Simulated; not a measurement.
How long does HSE06 take for SiC3?

The system is a crystal of composition SiC3. A run at the HSE06 level (8 atoms, 6×6×6 k mesh) needed 22 min, on 1 thread of an Arm Neoverse V2.

Cell: 8 atoms, space group R-3m, edges of 4.653 Å, angles of 74.5°, 11.43 Å³ per atom. Single points with forces and stress, run with an electronic-structure code. Settings: no spin polarisation. Each run used 1 thread of an Arm Neoverse V2.

Method  Basis        k mesh  Gap (eV)  Pressure (GPa)  Largest force (eV/Å)  Wall time  Notes
PBE     PAW, 420 eV  3×3×3   1.51      −0.1            0.094                 1.0 s
r²SCAN  PAW, 500 eV  6×6×6   1.00      −3.1            0.040                 9.3 s
HSE06   PAW, 420 eV  6×6×6   1.48      −4.2            0.287                 22 min     also bands on a path, DOS, populations and fields on a grid

No ratio to PBE is drawn for r²SCAN or HSE06, since the runs differ in settings.

The HSE06 run was launched with:
    dft run input.yaml --threads 1 --pin off --max-ram 2560MiB --backend cpu --events-out ev --progress --plain --runs-dir out

Each time is the wall time of a single run on a shared host, where other jobs can slow it. The program was a development build of December 2026, and later builds may differ in speed. Gaps are read on the k mesh, which can miss the band edges. Results belong to these settings; their convergence is not shown here.
